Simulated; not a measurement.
# Timings for C2H2BS: PBE, CCSD(T) and more

C2H2BS has 6 atoms, and is taken here with a charge of −1 and with spin multiplicity 1. A run at the CCSD(T)/def2-TZVPPD level (196 basis functions) took 41 s, on 2 threads of an Intel Xeon Platinum 8559C (Emerald Rapids). Every run below took under a minute.

Neighbour distances include: C–S 1.93 to 1.94 Å, B–S 1.99 Å, C–C 1.39 Å, B–C 1.39 Å. Single points, run with an electronic-structure code. Settings: def2-TZVPPD (196 functions). Each one ran with 2 threads of an Intel Xeon Platinum 8559C (Emerald Rapids).

| Method | Energy (hartree) | Correlation energy (hartree) | HOMO–LUMO gap (eV) | Wall time | Notes |
| --- | --- | --- | --- | --- | --- |
| PBE-D4 | −500.09546 | – | – | 1.7 s |  |
| r²SCAN-D4 | −500.30618 | – | – | 3.5 s |  |
| B3LYP-D4 | −500.42544 | – | – | 2.4 s |  |
| PBE0-D4 | −500.12931 | – | 3.23 | 2.0 s |  |
| ωB97M-V | −500.33126 | – | – | 8.0 s |  |
| CCSD(T) | −499.67880 | −0.67144 | – | 41 s | 8 frozen orbitals |

With matching settings and hardware, r²SCAN-D4 took about 2.1 times as long as PBE-D4, ωB97M-V about 4.7 times and CCSD(T) about 24 times. The highest filled level lies above zero in at least one run, where the extra charge is then held only by the finite basis.

The CCSD(T) run was launched with `dft run in.yaml --threads 2 --pin off --events-out ev --progress --plain --max-ram 4352MiB`.

Each time is the wall time of a single run on a shared host, where other jobs can slow it. The program was a development build of December 2026, and later builds may differ in speed. Unless noted, its times include a search for a lower state from other starts. Results belong to these settings; their convergence is not shown here.
